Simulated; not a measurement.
# CH5Si at 11 levels of theory: results, times and hardware

CH5Si has 7 atoms, and is taken here as neutral and with spin multiplicity 2. A run at the CCSDT(Q)/cc-pVDZ level (57 basis functions) needed 19 s, on one NVIDIA H100 GPU and 2 threads of an AMD EPYC 7R13 (Zen 3).

Neighbour distances: Si–H 1.44 to 1.53 Å, C–H 1.09 Å. No bond of normal length joins CH3 and SiH2, which come within 1.44 Å. The geometry need not be a minimum. Single points, computed with an electronic-structure code. Settings: cc-pVDZ (57 functions).

| Method | Energy (hartree) | Correlation energy (hartree) | Dipole (D) | Wall time | Hardware | Notes |
| --- | --- | --- | --- | --- | --- | --- |
| PBE | −330.22497 | – | – | 3.5 s | 1 thread, AMD EPYC 7R13 (Zen 3) | unrestricted |
| r²SCAN | −330.38147 | – | 2.67 | 11 s | 1 thread, AMD EPYC 7R13 (Zen 3) | unrestricted; also forces |
| HF | −329.54486 | – | – | 1.7 s | 1 thread, AMD EPYC 7R13 (Zen 3) | unrestricted |
| B3LYP | −330.46252 | – | – | 4.4 s | 1 thread, AMD EPYC 7R13 (Zen 3) | unrestricted |
| PBE0 | −330.25827 | – | 2.69 | 4.3 s | 1 thread, AMD EPYC 7R13 (Zen 3) | unrestricted; also forces |
| ωB97X-V | −330.36182 | – | – | 14 s | 1 thread, AMD EPYC 7R13 (Zen 3) | unrestricted |
| B2PLYP | −330.24957 | – | – | 4.9 s | 1 thread, AMD EPYC 7R13 (Zen 3) | 6 frozen orbitals; unrestricted |
| RPA@PBE | −329.99341 | −0.47588 | – | 5.5 s | 1 thread, AMD EPYC 7R13 (Zen 3) | 6 frozen orbitals; unrestricted |
| SC-NEVPT2(3,3) | −329.79360 | – | – | 2.0 s | 1 thread, AMD EPYC 7R13 (Zen 3) | frozen core; restricted open-shell |
| CCSD(T) | −329.84066 | −0.30691 | – | 16 s | 1 thread, AMD EPYC 7R13 (Zen 3) | 6 frozen orbitals; restricted open-shell; also forces |
| CCSDT(Q) | −329.84270 | −0.30290 | – | 19 s | 1 × NVIDIA H100 + 2 threads, AMD EPYC 7R13 (Zen 3) | 6 frozen orbitals; unrestricted |

No ratio to PBE is drawn for the higher levels, because of different hardware or settings or searches for a lower state. Some correlated runs don't start from the lowest Hartree–Fock determinant. ⟨S²⟩ of the unrestricted determinant reaches 1.29, against 0.75 for a pure spin state. The T1 diagnostic reaches 0.076, so coupled cluster is less dependable here than usual.

The CCSDT(Q) run was launched with `dft run in.yaml --threads 2 --pin off --events-out ev --progress --plain --max-ram 24576MiB --backend cuda --devices 0, --max-vram 18GiB`.

Times are wall-clock times, each measured once on a shared host, where other jobs can slow it. Other jobs may have used the GPU too. The program was a development build of December 2026, and later builds may differ in speed. Unless noted, its times include a search for a lower state from other starts. Results belong to these settings; their convergence is not shown here.
